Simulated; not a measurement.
# How long does CCSD(T) take for C2BeS2?

C2BeS2 (SMILES [C+]1=[C]2S[S][Be-]12) has 5 atoms, and is taken here as neutral and with spin multiplicity 1. A run at the CCSD(T)/def2-TZVPP level (165 basis functions) needed 57 s, on 2 threads of an Arm Neoverse N1.

Neighbour distances include: S–S 2.15 Å, C–S 1.71 Å, Be–S 1.95 Å, C–C 1.25 Å. Single points, computed with an electronic-structure code. Each run used 2 threads of an Arm Neoverse N1.

| Method | Basis | Energy (hartree) | Correlation energy (hartree) | HOMO–LUMO gap (eV) | Dipole (D) | Wall time | Notes |
| --- | --- | --- | --- | --- | --- | --- | --- |
| PBE0 | def2-TZVPD (188 functions) | −886.93053 | – | 4.42 | 1.45 | 9.0 s | also forces |
| CCSD(T) | def2-TZVPP (165 functions) | −886.18046 | −0.77045 | – | – | 57 s | 12 frozen orbitals |

No ratio is drawn from the two times, since the runs differ in settings.

Another geometry was used too. Neighbour distances include: S–S 2.09 Å, C–S 1.67 Å, Be–S 2.01 Å, C–C 1.24 Å. Single point, run with an electronic-structure code. Settings: def2-SVP (73 functions); no search from other starts. r²SCAN-D4 took 1.9 s on 2 threads of an Arm Neoverse N1. Result: energy −886.82723 hartree.

The CCSD(T)/def2-TZVPP run was launched with `dft run input.yaml --threads 2 --pin off --max-ram 4350MiB --events-out events.jsonl --progress --plain --runs-dir runs`.

Times are wall-clock times, each measured once on a shared host, where other jobs can slow it. The times of the program are those of a development build of December 2026. Unless noted, its times include a search for a lower state from other starts. The results hold for the settings shown, and need not be converged.
